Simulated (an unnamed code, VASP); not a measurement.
# The cost of calculations on AgSi64

The system is a supercell of composition AgSi64 with a charge of +1 per cell. A run at the HSE06 level (65 atoms, 1×1×1 shifted k mesh) finished in 24 s in the unnamed code, on one NVIDIA GB300 GPU and 8 threads of an Arm Neoverse V2.

Cell: 65 atoms, edges of 10.866 Å, angles of 90°, 19.74 Å³ per atom. Single points with forces, populations and analysis of states, run with the unnamed code. Settings: a 1×1×1 shifted k mesh; no spin polarisation; symmetry off.

| Method | Basis | Gap (eV) | Largest force (eV/Å) | Wall time | Hardware |
| --- | --- | --- | --- | --- | --- |
| LDA | PAW, 420 eV | 0.92 | 0.096 | 4.1 s | 1 × NVIDIA H100 + 2 threads, AMD EPYC 7R13 (Zen 3) |
| PBE | PAW, 420 eV | 1.02 | 0.091 | 3.6 s | 1 × NVIDIA H100 + 2 threads, AMD EPYC 7R13 (Zen 3) |
| r²SCAN | PAW, 500 eV | 1.25 | 0.074 | 7.4 s | 1 × NVIDIA H100 + 2 threads, AMD EPYC 7R13 (Zen 3) |
| HSE06 | PAW, 420 eV | 1.67 | 0.094 | 24 s | 1 × NVIDIA GB300 + 8 threads, Arm Neoverse V2 |
| PBE0 | PAW, 420 eV | 2.35 | 0.094 | 29 s | 1 × NVIDIA H100 + 2 threads, AMD EPYC 7R13 (Zen 3) |

No ratio to PBE is drawn for r²SCAN, HSE06 or PBE0, because of different hardware or settings or a GPU on a shared host. From PBE to HSE06 the gap goes from 1.02 to 1.67 eV.

The cell is the same as above. Single points with forces and stress, run with VASP 6.6.1. Settings: no spin polarisation.

| Method | Basis | k mesh | Largest force (eV/Å) | Hardware | Notes |
| --- | --- | --- | --- | --- | --- |
| PBE | PAW (Ag, Si), 400 eV | 1×1×1 shifted | 0.089 | 1 MPI rank, Intel Xeon (Emerald Rapids) | symmetry off; also fields on a grid |
| r²SCAN | PAW (Ag, Si), 440 eV | 1×1×1 shifted | 0.081 | 1 MPI rank, Intel Xeon (Emerald Rapids) | symmetry off |
| HSE06 | PAW (Ag, Si), 400 eV | 1×1×1 | 0.269 | 1 MPI rank, AMD EPYC (Zen 5) | PRECFOCK = Fast |

The HSE06 (unnamed code) run was launched with `dft run in.yaml --threads 8 --pin off --max-ram 118750MiB --runs-dir r --events-out ev --progress --plain --backend cuda --devices 0,`.

Times are wall-clock times, each measured once on a host shared with other jobs, which makes it rough. Other jobs may have used the GPU too. The unnamed code was a development build of December 2026, and later builds may differ in speed. Gaps lie between the cell's highest filled and lowest empty level on the k mesh. Results belong to these settings; their convergence is not shown here.
